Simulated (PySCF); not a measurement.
# Timings for SmH2OF3: r²SCAN, TPSSh and more

SmH2OF3 has 7 atoms, and is taken here as neutral and with spin multiplicity 1. A run at the TPSSh level (99 basis functions) finished in 6.9 s in PySCF, on 2 threads of an Arm Neoverse V1, building on an earlier run. Every run below took under ten seconds.

Neighbour distances: Sm–F 2.08 Å, Sm–O 2.50 Å, O–H 0.97 Å. Single points with forces, run with PySCF 2.14.0. Settings: Sm lcecp-1-SVP with ECP51, F def2-SVP, O def2-SVP, H def2-SVP (99 functions); density fitting; 5 f electrons in the core, outside the multiplicity; started from an earlier run. Each run used 2 threads of an Arm Neoverse V1.
- M06-L: 7.5 s; energy −410.62071 hartree, HOMO–LUMO gap 6.38 eV, dipole 6.98 D
- r²SCAN: 7.2 s; energy −410.51519 hartree, HOMO–LUMO gap 6.49 eV, dipole 7.01 D
- HF: 2.6 s; energy −408.60044 hartree, HOMO–LUMO gap 15.47 eV, dipole 7.53 D
- TPSSh: 6.9 s; energy −410.64394 hartree, HOMO–LUMO gap 6.74 eV, dipole 7.01 D

No ratio to M06-L is drawn for TPSSh, because of a start from an earlier run.

The TPSSh run was launched with `OMP_NUM_THREADS=2 python run.py`.

Each time is the wall time of a single run on a host shared with other jobs, which makes it rough. Results belong to these settings; their convergence is not shown here.
